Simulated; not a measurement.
# Timings for C6H13N: r²SCAN, CCSD(T) and more

C6H13N (SMILES CC1CCCC1N) has 20 atoms, and is taken here as neutral and with spin multiplicity 1. A run at the CCSD(T)/def2-SVP level (163 basis functions) took 2.6 min, on 2 threads of an Intel Xeon at 2.5 GHz (Skylake/Cascade Lake). Every run below took under five minutes.

Neighbour distances: C–N 1.44 Å, C–C 1.52 to 1.55 Å, N–H 1.02 Å, C–H 1.10 to 1.11 Å. Single points, run with an electronic-structure code. Hardware for each run: 2 threads of an Intel Xeon at 2.5 GHz (Skylake/Cascade Lake).

| Method | Basis | Energy (hartree) | Correlation energy (hartree) | Wall time | Notes |
| --- | --- | --- | --- | --- | --- |
| MP2 | def2-TZVPP (399 functions) | −290.58415 | −1.25598 | 65 s | 7 frozen orbitals |
| CCSD(T) | def2-SVP (163 functions) | −290.15621 | −1.14356 | 2.6 min | 7 frozen orbitals |

No cost ratio is given, since the runs differ in settings.

Another geometry was used too. Neighbour distances: C–N 1.45 Å, C–C 1.52 to 1.54 Å, N–H 1.01 Å, C–H 1.09 Å. Single point, run with an electronic-structure code. Settings: def2-SVP (163 functions); no search from other starts. r²SCAN-D4 took 8.4 s on 2 threads of an Intel Xeon at 2.5 GHz (Skylake/Cascade Lake). Result: energy −290.82487 hartree, HOMO–LUMO gap 6.44 eV.

The CCSD(T)/def2-SVP run was launched with `dft run input.yaml --threads 2 --pin off --max-ram 5220MiB --events-out events.jsonl --progress --plain --runs-dir runs`.

Each time is the wall time of a single run on a host shared with other jobs, which makes it rough. The program was a development build of December 2026, and later builds may differ in speed. Unless noted, its times include a search for a lower state from other starts. Results belong to these settings; their convergence is not shown here.
